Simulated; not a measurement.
# Ta3InN4 at 2 levels of theory: results, times and hardware

The system is a crystal of composition Ta3InN4. A run at the r²SCAN level (8 atoms, 12×12×12 k mesh) took 3.5 min, on 1 thread of an Arm Neoverse N1. Every run below took under five minutes.

Starting cell: 8 atoms, space group R-3m, edges of 5.147 Å, angles of 70.2°, 14.61 Å³ per atom. Relaxation of cell and atoms, run with an electronic-structure code. Settings: plane waves to 420 eV with PAW; a 3×3×3 k mesh; no spin polarisation. PBE took 35 s on 1 thread of an Arm Neoverse N1. Result: relaxed volume 11.34 Å³/atom, no gap.

Another cell: 8 atoms, space group R-3m, edges of 12.556 Å, angles of 14.4°, 13.34 Å³ per atom. Single point with forces and stress, run with an electronic-structure code. Settings: plane waves to 500 eV with PAW; a 12×12×12 k mesh; no spin polarisation. r²SCAN took 3.5 min on 1 thread of an Arm Neoverse N1. Result: no gap, pressure −3.9 GPa, largest force 0.366 eV/Å.

The r²SCAN run was launched with `dft run input.yaml --threads 1 --pin off --max-ram 2560MiB --backend cpu --events-out ev --progress --plain --runs-dir out`.

Each time is the wall time of a single run on a host shared with other jobs, which makes it rough. The times of the program are those of a development build of December 2026. Results belong to these settings; their convergence is not shown here.
